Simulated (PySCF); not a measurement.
How long does PBE0 take for C5H5NSSi?

C5H5NSSi (SMILES C#Cc1cnc([SiH3])s1) has 13 atoms, and is taken here as neutral and with spin multiplicity 1. A run at the PBE0/def2-SVP level (145 basis functions) finished in 11 s in PySCF, on 1 thread of an Intel Xeon Platinum 8259CL (Cascade Lake).

Neighbour distances include: C–S 1.74 to 1.76 Å, Si–C 1.88 Å, C–N 1.29 to 1.34 Å, C–C 1.20 to 1.40 Å. Single point, computed with PySCF 2.14.0 (with in-house routines). Settings: def2-SVP (145 functions); density fitting; continuum solvent, cyclohexane. PBE0 took 11 s on 1 thread of an Intel Xeon Platinum 8259CL (Cascade Lake). Result: energy −934.93940 hartree, HOMO–LUMO gap 5.29 eV, dipole 1.00 D.

The geometry is the same as above. NMR calculation with field gradients, run with PySCF 2.14.0 (with in-house routines). Settings: pcSseg-1 (175 functions); density fitting; continuum solvent, cyclohexane. KT2 took 30 s on 1 thread of an Intel Xeon Platinum 8259CL (Cascade Lake). Result: mean C shielding 68.0 ppm, mean H shielding 26.41 ppm, HOMO–LUMO gap 3.51 eV.

Times are wall-clock times, each measured once on a host shared with other jobs, which makes it rough. Results belong to these settings; their convergence is not shown here.
